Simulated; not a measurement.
# Timings for Zn4O4: PBE, PBE0 and more

Zn4O4 has 8 atoms, and is taken here with a charge of −1 and with spin multiplicity 2. A run at the PBE0-D4/def2-TZVPD level (364 basis functions) needed 83 s, on 4 threads of an Arm Neoverse V1, building on an earlier run. Every run below took under five minutes.

Neighbour distances: Zn–Zn 2.48 to 2.93 Å, Zn–O 1.96 to 2.14 Å, O–O 1.32 to 1.49 Å. Single points, computed with an electronic-structure code. Settings: def2-TZVPD (364 functions); unrestricted; no search from other starts; started from an earlier run. Hardware for each run: 4 threads of an Arm Neoverse V1.
- PBE-D4 (also forces): 26 s; energy −7417.19507 hartree
- r²SCAN-D4: 57 s; energy −7418.33423 hartree
- PBE0-D4: 83 s; energy −7417.20811 hartree

No ratio to PBE-D4 is drawn for r²SCAN-D4 or PBE0-D4, since the runs differ in settings.

The PBE0-D4 run was launched with `dft run in.yaml --threads 4 --pin off --events-out ev --progress --plain --max-ram 6963MiB`.

Times are wall-clock times, each measured once on a host shared with other jobs, which makes it rough. The program was a development build of December 2026, and later builds may differ in speed. The results hold for the settings shown, and need not be converged.
